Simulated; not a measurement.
# Timings for BeAl31N32: PBEsol and HSE06

The system is a supercell of composition BeAl31N32 with a charge of −1 per cell. A relaxation of the atoms at the HSE06 level (64 atoms, 1×1×1 shifted k mesh) took 11 s, on one NVIDIA GB200 GPU and 8 threads of an Arm Neoverse V2. Every run below took under a minute.

Starting cell: 64 atoms, edges of 8.755 Å, angles of 90°, 10.49 Å³ per atom. Relaxation of the atoms, computed with an electronic-structure code. Further output: populations and analysis of states. Settings: plane waves to 420 eV with PAW; a 1×1×1 shifted k mesh; no spin polarisation; symmetry off. HSE06 took 11 s on one NVIDIA GB200 GPU and 8 threads of an Arm Neoverse V2. Result: gap 5.35 eV.

Starting cell: 64 atoms, edges of 8.755 Å, angles of 90°, 10.49 Å³ per atom. Its atoms' positions may differ from those above. Relaxation of the atoms, run with an electronic-structure code. Further output: populations. Settings: plane waves to 420 eV with PAW; a 1×1×1 shifted k mesh; no spin polarisation; symmetry off. PBEsol took 3.3 s on one NVIDIA GB200 GPU and 8 threads of an Arm Neoverse V2. Result: gap 3.97 eV.

The HSE06 run was launched with `dft run in.yaml --threads 8 --pin off --max-ram 118750MiB --runs-dir r --events-out ev --progress --plain --backend cuda --devices 0, --max-vram 170GiB`.

Each time is the wall time of a single run on a host shared with other jobs, which makes it rough. Other jobs may have used the GPU too. The times of the program are those of a development build of December 2026. Gaps lie between the cell's highest filled and lowest empty level on the k mesh. The 1×1×1 mesh is coarse, and a denser one would cost more. The results hold for the settings shown, and need not be converged.
